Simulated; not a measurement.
# How long does revPBE0 take for TcB2?

The system is a crystal of composition TcB2. A run at the revPBE0 level (6 atoms, 8×8×4 k mesh) took 75 s, on 4 threads of an Arm Neoverse V1. Every run below took under five minutes.

Starting cell: 6 atoms, space group P6_3/mmc, edges of 2.889, 2.889 and 7.445 Å, angles of 90°, 90° and 120°, 8.97 Å³ per atom. Relaxations at fixed volume, computed with an electronic-structure code. Settings: plane waves to 600 eV with PAW; a 10×10×4 k mesh; no spin polarisation. Each run used 4 threads of an Arm Neoverse V2.

| Method | Gap (eV) | Wall time |
| --- | --- | --- |
| PBEsol | none | 5.5 s |
| r²SCAN+rVV10 | none | 12 s |

No ratio is drawn from the two times, because of possibly different numbers of steps.

The cell is the same as at the start above. Single points with forces, stress, populations and fields on a grid, run with an electronic-structure code. Settings: plane waves to 600 eV with PAW; an 8×8×4 k mesh; no spin polarisation. Each run used 4 threads of an Arm Neoverse V1.

| Method | Gap (eV) | Pressure (GPa) | Largest force (eV/Å) | Wall time | Notes |
| --- | --- | --- | --- | --- | --- |
| PBE | none | 2.1 | 0.007 | 1.7 s |  |
| revPBE0 | none | −3.7 | 0.288 | 75 s | also DOS |

No ratio is drawn from the two times, since the runs differ in settings.

The revPBE0 run was launched with `dft run input.yaml --threads 4 --pin off --max-ram 8192MiB --backend cpu --events-out ev --progress --plain --runs-dir out`.

Each time is the wall time of a single run on a host shared with other jobs, which makes it rough. The program was a development build of December 2026, and later builds may differ in speed. The results hold for the settings shown, and need not be converged.
